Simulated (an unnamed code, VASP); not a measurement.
Timings for Cs2TlN: r²SCAN

The system is a crystal of composition Cs2TlN. A relaxation of cell and atoms at the r²SCAN+rVV10 level (4 atoms, 6×6×2 k mesh) took 3.0 min in the unnamed code, on 2 threads of an Intel Xeon Platinum 8259CL (Cascade Lake).

Starting cell: 4 atoms, space group P3m1, edges of 4.133, 4.133 and 10.478 Å, angles of 90°, 90° and 120°, 38.74 Å³ per atom. Relaxation of cell and atoms, run with the unnamed code. Settings: plane waves to 500 eV with PAW; a 6×6×2 k mesh; no spin polarisation. r²SCAN+rVV10 took 3.0 min on 2 threads of an Intel Xeon Platinum 8259CL (Cascade Lake). Result: relaxed volume 38.00 Å³/atom, no gap.

Another cell: 8 atoms, space group P1, edges of 7.727, 4.002 and 10.498 Å, angles of 90.1°, 105° and 117.7°, 34.34 Å³ per atom. Single point with forces and stress, run with VASP 6.6.1. Settings: plane waves to 600 eV with PAW (Cs_sv, N, Tl_d); a 6×6×2 k mesh; no spin polarisation; PBEsol. Result: gap 0.09 eV, pressure 0.2 GPa, largest force 0.192 eV/Å.

The r²SCAN+rVV10 run was launched with:
    dft run input.yaml --threads 2 --pin off --max-ram 2211MiB --backend cpu --events-out ev --progress --plain --runs-dir out

Times are wall-clock times, each measured once on a shared host, where other jobs can slow it. The times of the unnamed code are those of a development build of December 2026. Gaps are read on the k mesh, which can miss the band edges. The results hold for the settings shown, and need not be converged.
